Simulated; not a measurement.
# C2H10BNSi: results and run times by method

C2H10BNSi has 15 atoms, and is taken here as neutral and with spin multiplicity 1. A run at the CCSD(T)/def2-TZVPP level (306 basis functions) needed 17 min, on 4 threads of an Arm Neoverse V1.

Neighbour distances include: Si–N 1.86 Å, Si–C 1.87 Å, B–Si 1.95 Å, B–N 1.64 Å. Single points, computed with an electronic-structure code. Each run used 4 threads of an Arm Neoverse V1.

| Method | Basis | Energy (hartree) | Correlation energy (hartree) | HOMO–LUMO gap (eV) | Dipole (D) | Wall time | Notes |
| --- | --- | --- | --- | --- | --- | --- | --- |
| PBE-D4 | def2-TZVPP (306 functions) | −451.05367 | – | 4.69 | 3.45 | 3.6 s | also forces |
| r²SCAN-D4 | def2-TZVPP (306 functions) | −451.30107 | – | 5.24 | 3.49 | 6.5 s | also forces |
| PBE0-D4 | def2-TZVPP (306 functions) | −451.11073 | – | 6.62 | – | 4.1 s |  |
| ωB97M-V | def2-TZVPP (306 functions) | −451.30919 | – | 10.15 | 3.44 | 16 s | also forces |
| ωB97X-V | def2-TZVPP (306 functions) | −451.33384 | – | 10.77 | – | 11 s |  |
| B2PLYP | def2-TZVPP (306 functions) | −451.14798 | – | – | – | 8.0 s | 9 frozen orbitals |
| MP2 | def2-QZVPP (598 functions) | −450.59766 | −0.87143 | – | – | 45 s | 9 frozen orbitals |
| CCSD(T) | def2-TZVPP (306 functions) | −450.62025 | −0.91065 | – | – | 17 min | 9 frozen orbitals |

On like hardware and at like settings, r²SCAN-D4/def2-TZVPP took about 1.8 times as long as PBE-D4/def2-TZVPP, and ωB97M-V/def2-TZVPP about 4.5 times. No ratio to PBE-D4/def2-TZVPP is drawn for the other higher levels, since the runs differ in settings.

The CCSD(T)/def2-TZVPP run was launched with `dft run in.yaml --threads 4 --pin off --events-out ev --progress --plain --max-ram 10444MiB`.

Times are wall-clock times, each measured once on a host shared with other jobs, which makes it rough. The program was a development build of December 2026, and later builds may differ in speed. Unless noted, its times include a search for a lower state from other starts. Results belong to these settings; their convergence is not shown here.
